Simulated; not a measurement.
# What r²SCAN and CCSD(T) cost for C4H9FOS2

C4H9FOS2 (SMILES CC(SCF)S(C)=O) has 17 atoms, and is taken here as neutral and with spin multiplicity 1. A run at the CCSD(T)/def2-SVP level (165 basis functions) finished in 54 s, on 4 threads of an Arm Neoverse V2.

Neighbour distances include: S–O 1.51 Å, C–S 1.82 to 1.88 Å, C–F 1.38 Å, C–C 1.52 Å. Single points, computed with an electronic-structure code. Hardware for each run: 4 threads of an Arm Neoverse V2.

| Method | Basis | Energy (hartree) | Correlation energy (hartree) | Wall time | Notes |
| --- | --- | --- | --- | --- | --- |
| MP2 | def2-TZVPP (396 functions) | −1127.72206 | −1.54653 | 11 s | 16 frozen orbitals |
| CCSD(T) | def2-SVP (165 functions) | −1126.80299 | −1.32691 | 54 s | 16 frozen orbitals |

No ratio is drawn from the two times, since the runs differ in settings.

Another geometry was used too. Neighbour distances include: S–O 1.46 Å, C–S 1.81 to 1.88 Å, C–F 1.36 Å, C–C 1.51 Å. Single point, run with an electronic-structure code. Settings: def2-SVP (165 functions); no search from other starts. r²SCAN-D4 took 2.1 s on 4 threads of an Arm Neoverse V2. Result: energy −1128.50363 hartree.

The CCSD(T)/def2-SVP run was launched with `dft run input.yaml --threads 4 --pin off --max-ram 7830MiB --events-out events.jsonl --progress --plain --runs-dir runs`.

Times are wall-clock times, each measured once on a shared host, where other jobs can slow it. The times of the program are those of a development build of December 2026. Unless noted, its times include a search for a lower state from other starts. Results belong to these settings; their convergence is not shown here.
